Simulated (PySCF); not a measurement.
C5H10O2: results and run times by method

C5H10O2 (SMILES OCC1CCCO1) has 17 atoms, and is taken here as neutral and with spin multiplicity 1. A run at the B3LYP/6-31G* level (118 basis functions) took 58 s in PySCF, on 1 thread of an Intel Xeon at 2.7 GHz. Every run below took under five minutes.

Neighbour distances: C–O 1.40 to 1.43 Å, C–C 1.51 to 1.53 Å, O–H 0.96 Å, C–H 1.09 to 1.10 Å. Single points, computed with PySCF 2.14.0. Settings: 6-31G* (118 functions). Hardware for each run: 1 thread of an Intel Xeon at 2.7 GHz.

Method  Energy (hartree)  HOMO–LUMO gap (eV)  Dipole (D)  Wall time
TPSS    −347.01969        7.23                2.80        89 s
r²SCAN  −346.76877        7.67                2.86        88 s
B3LYP   −346.97010        8.84                2.87        58 s
BHLYP   −346.77225        11.93               3.07        55 s
PBE0    −346.57851        9.45                2.92        55 s

On like hardware and at like settings, PBE0 took about 0.62 times as long as TPSS. A ratio under one can come from fewer iterations or a quieter host.

The B3LYP run was launched with:
    OMP_NUM_THREADS=1 python calc.py

Each time is the wall time of a single run on a host shared with other jobs, which makes it rough. The results hold for the settings shown, and need not be converged.
